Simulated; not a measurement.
# Cd2H2F2 at 3 levels of theory: results, times and hardware

Cd2H2F2 has 6 atoms, and is taken here with a charge of +1 and with spin multiplicity 2. A run at the PBE0-D4/def2-TZVP level (154 basis functions) finished in 3.7 s, on 4 threads of an Arm Neoverse V1, building on an earlier run.

Neighbour distances: Cd–Cd 3.38 Å, Cd–F 2.13 Å, Cd–H 1.66 Å. Single points, run with an electronic-structure code. Settings: def2-TZVP (154 functions); unrestricted; no search from other starts; core potential; started from an earlier run. Hardware for each run: 4 threads of an Arm Neoverse V1.

| Method | Energy (hartree) | Wall time |
| --- | --- | --- |
| PBE-D4 | −536.01075 | 3.0 s |
| r²SCAN-D4 | −536.22905 | 6.5 s |
| PBE0-D4 | −535.97393 | 3.7 s |

No ratio to PBE-D4 is drawn for r²SCAN-D4 or PBE0-D4, because of a start from an earlier run.

The PBE0-D4 run was launched with `dft run in.yaml --threads 4 --pin off --events-out ev --progress --plain --max-ram 3916MiB`.

Each time is the wall time of a single run on a shared host, where other jobs can slow it. The program was a development build of December 2026, and later builds may differ in speed. The results hold for the settings shown, and need not be converged.
